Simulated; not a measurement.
# Timings for SiHBrF2: PBE, CCSD and more

SiHBrF2 has 5 atoms, and is taken here with a charge of +1 and with spin multiplicity 2. A run at the CCSD/def2-SVPD level (119 basis functions) finished in 4.1 min, on 1 thread of an Arm Neoverse V1.

Neighbour distances: Si–Br 2.18 Å, Si–F 1.58 Å, Si–H 1.47 Å. Single points, run with an electronic-structure code.

| Method | Basis | Energy (hartree) | Correlation energy (hartree) | Wall time | Hardware | Notes |
| --- | --- | --- | --- | --- | --- | --- |
| PBE | def2-SVPD (119 functions) | −3062.40709 | – | 63 s | 1 thread, Arm Neoverse V1 | unrestricted |
| SVWN5 | def2-SVPD (119 functions) | −3057.16208 | – | 20 s | 1 thread, Arm Neoverse V1 | unrestricted |
| r²SCAN | def2-SVPD (119 functions) | −3063.01056 | – | 2.2 min | 1 thread, Arm Neoverse V1 | unrestricted |
| HF | def2-SVPD (119 functions) | −3060.02570 | – | 29 s | 1 thread, Arm Neoverse V1 | unrestricted |
| B3LYP | 6-31G* (86 functions) | −3063.39524 | – | 37 s | 1 thread, Arm Neoverse V1 | unrestricted |
| MP2 | def2-SVPD (119 functions) | −3060.71671 | −0.69101 | 28 s | 1 thread, Arm Neoverse V1 | 16 frozen orbitals; unrestricted |
| RPA@B3LYP | cc-pVDZ-DK (78 functions) | −3094.07287 | −0.85504 | 14 s | 1 thread, Intel Xeon 6975P-C (Granite Rapids) | no frozen orbitals; restricted open-shell; density fitting; scalar-relativistic |
| CCSD | def2-SVPD (119 functions) | −3060.73397 | −0.70827 | 4.1 min | 1 thread, Arm Neoverse V1 | 16 frozen orbitals; unrestricted |

No ratio to PBE/def2-SVPD is drawn for the higher levels, because of different hardware or settings or searches for a lower state. MP2/def2-SVPD gives 98 % of the correlation energy of CCSD/def2-SVPD.

The CCSD/def2-SVPD run was launched with `dft run in.yaml --threads 1 --pin off --max-ram 2610MiB --events-out events.jsonl --progress --plain --runs-dir runs`.

Times are wall-clock times, each measured once on a shared host, where other jobs can slow it. The times of the program are those of a development build of December 2026. Unless noted, its times include a search for a lower state from other starts. The results hold for the settings shown, and need not be converged.
